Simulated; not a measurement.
# Timings for C4H5F: RPBE and r²SCAN

C4H5F (SMILES CCC#CF) has 10 atoms, and is taken here as neutral and with spin multiplicity 3, which need not be its ground state. A run at the r²SCAN-D4/def2-SVP level (95 basis functions) needed 34 s, on 2 threads of an AMD EPYC (Zen 3). Every run below took under five minutes.

Neighbour distances: C–F 1.28 Å, C–C 1.19 to 1.53 Å, C–H 1.09 Å. Single point, run with an electronic-structure code. Settings: 6-31++G** (120 functions); unrestricted. RPBE took 1.8 min on 2 threads of an Arm Neoverse V1. Result: energy −254.97960 hartree.

Another geometry was used too. Neighbour distances: C–F 1.29 Å, C–C 1.19 to 1.53 Å, C–H 1.09 Å. Single point, computed with an electronic-structure code. Settings: def2-SVP (95 functions); unrestricted; no search from other starts. r²SCAN-D4 took 34 s on 2 threads of an AMD EPYC (Zen 3). Result: energy −254.62030 hartree.

The r²SCAN-D4/def2-SVP run was launched with `dft run input.yaml --threads 2 --pin off --max-ram 5220MiB --events-out events.jsonl --progress --plain --runs-dir runs`.

Each time is the wall time of a single run on a host shared with other jobs, which makes it rough. The program was a development build of December 2026, and later builds may differ in speed. Unless noted, its times include a search for a lower state from other starts. Results belong to these settings; their convergence is not shown here.
